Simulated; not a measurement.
# What PBE and CCSD(T) cost for NbB8

NbB8 has 9 atoms, and is taken here as neutral and with spin multiplicity 2. A run at the CCSD(T)/def2-SVP level (143 basis functions) finished in 3.1 min, on 4 threads of an Arm Neoverse V1, building on an earlier run. Every run below took under five minutes.

Neighbour distances: Nb–B 2.06 Å, B–B 1.55 to 1.94 Å. Single points, run with an electronic-structure code. Settings: unrestricted; no search from other starts; core potential; started from an earlier run. Each one ran with 4 threads of an Arm Neoverse V1.

| Method | Basis | Energy (hartree) | Correlation energy (hartree) | Dipole (D) | Wall time | Notes |
| --- | --- | --- | --- | --- | --- | --- |
| BLYP-D4 | def2-TZVP (288 functions) | −255.48655 | – | – | 14 s |  |
| PBE-D4 | def2-TZVP (288 functions) | −255.31544 | – | – | 12 s |  |
| r²SCAN-D4 | def2-TZVP (288 functions) | −255.49065 | – | – | 27 s |  |
| PBE0-D4 | def2-TZVP (288 functions) | −255.29600 | – | 7.28 | 45 s | also forces |
| PBE-QIDH | def2-TZVP (288 functions) | −255.14239 | – | – | 39 s | 8 frozen orbitals |
| MP2 | def2-TZVP (288 functions) | −254.68554 | −1.11265 | – | 21 s | 8 frozen orbitals |
| RPA@PBE | def2-TZVP (288 functions) | −255.23978 | −1.79112 | – | 24 s | 8 frozen orbitals |
| CCSD(T) | def2-SVP (143 functions) | −254.36189 | −1.01232 | – | 3.1 min | 8 frozen orbitals |

No ratio to PBE-D4/def2-TZVP is drawn for the higher levels, because of different settings or a start from an earlier run. ⟨S²⟩ of the unrestricted determinant reaches 2.24, against 0.75 for a pure spin state.

The CCSD(T)/def2-SVP run was launched with `dft run in.yaml --threads 4 --pin off --events-out ev --progress --plain --max-ram 4787MiB`.

Each time is the wall time of a single run on a shared host, where other jobs can slow it. The program was a development build of December 2026, and later builds may differ in speed. The results hold for the settings shown, and need not be converged.
